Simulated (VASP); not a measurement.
# RaGe: results and run times by method

The system is a crystal of composition RaGe. A run at the r²SCAN level (2 atoms, 8×8×8 k mesh) needed 1.7 min in VASP, with 1 MPI rank on an Intel Xeon.

Cell: 2 atoms, space group Pm-3m, edges of 4.160 Å, angles of 90°, 36.00 Å³ per atom. Single points, computed with VASP 6.6.1. Settings: no spin polarisation. Each run used 1 MPI rank on an Intel Xeon.
- PBE (plane waves to 500 eV with PAW (Ge_d, Ra_sv); 6×6×6 mesh; also fields on a grid): 23 s; no gap, pressure 0.0 GPa
- r²SCAN (plane waves to 550 eV with PAW (Ge_d, Ra_sv); 8×8×8 mesh): 1.7 min; no gap, pressure 0.1 GPa

No cost ratio is given, since the runs differ in settings. The time of r²SCAN includes a first step with PBE, which took 28 s.

Each step of the r²SCAN run was launched with `mpirun -np 1 vasp_std > vasp.out`.

Each time is the wall time of a single run on a shared host, where other jobs can slow it. Results belong to these settings; their convergence is not shown here.
